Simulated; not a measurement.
# Timings for C2HGeO: HF and r²SCAN

C2HGeO (SMILES O[C]=[C]=[Ge]) has 5 atoms, and is taken here as neutral and with spin multiplicity 2. A run at the r²SCAN-D4/def2-SVP level (79 basis functions) needed 4.8 s, on 1 thread of an Arm Neoverse V1. Every run below took under ten seconds.

Neighbour distances: Ge–C 1.88 Å, C–O 1.31 Å, C–C 1.22 Å, O–H 0.97 Å. Single points, computed with an electronic-structure code. Settings: unrestricted. Each run used 1 thread of an Arm Neoverse V1.

| Method | Basis | Energy (hartree) | Wall time | Notes |
| --- | --- | --- | --- | --- |
| r²SCAN-D4 | def2-SVP (79 functions) | −2228.45180 | 4.8 s | no search from other starts |
| HF | STO-3G (34 functions) | −2200.82971 | 1.6 s |  |

No ratio is drawn from the two times, since the runs differ in settings. ⟨S²⟩ of the unrestricted determinant reaches 0.93, against 0.75 for a pure spin state.

The r²SCAN-D4/def2-SVP run was launched with `dft run input.yaml --threads 1 --pin off --max-ram 2610MiB --events-out events.jsonl --progress --plain --runs-dir runs`.

Each time is the wall time of a single run on a shared host, where other jobs can slow it. The program was a development build of December 2026, and later builds may differ in speed. Unless noted, its times include a search for a lower state from other starts. The results hold for the settings shown, and need not be converged.
